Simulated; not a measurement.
What PBE and CCSD(T) cost for CH5AlB

CH5AlB has 8 atoms, and is taken here with a charge of −1 and with spin multiplicity 1. A run at the CCSD(T)/def2-TZVPPD level (207 basis functions) finished in 41 s, on 2 threads of an Arm Neoverse V1. Every run below took under a minute.

Neighbour distances include: Al–C 2.31 Å, Al–B 2.47 Å, B–C 1.48 Å, Al–H 1.68 Å. Single points, run with an electronic-structure code. Settings: def2-TZVPPD (207 functions). Each one ran with 2 threads of an Arm Neoverse V1.

Method     Energy (hartree)  Correlation energy (hartree)  HOMO–LUMO gap (eV)  Wall time  Notes
PBE-D4     −308.17189        –                             –                   2.2 s
r²SCAN-D4  −308.33330        –                             –                   4.1 s
B3LYP-D4   −308.45430        –                             –                   3.4 s
PBE0-D4    −308.20669        –                             3.26                3.1 s
ωB97M-V    −308.34323        –                             –                   12 s
CCSD(T)    −307.80823        −0.44455                      –                   41 s       7 frozen orbitals

With matching settings and hardware, r²SCAN-D4 took about 1.9 times as long as PBE-D4, ωB97M-V about 5.2 times and CCSD(T) about 18 times.

The CCSD(T) run was launched with:
    dft run in.yaml --threads 2 --pin off --events-out ev --progress --plain --max-ram 4352MiB

Each time is the wall time of a single run on a shared host, where other jobs can slow it. The program was a development build of December 2026, and later builds may differ in speed. Unless noted, its times include a search for a lower state from other starts. The results hold for the settings shown, and need not be converged.
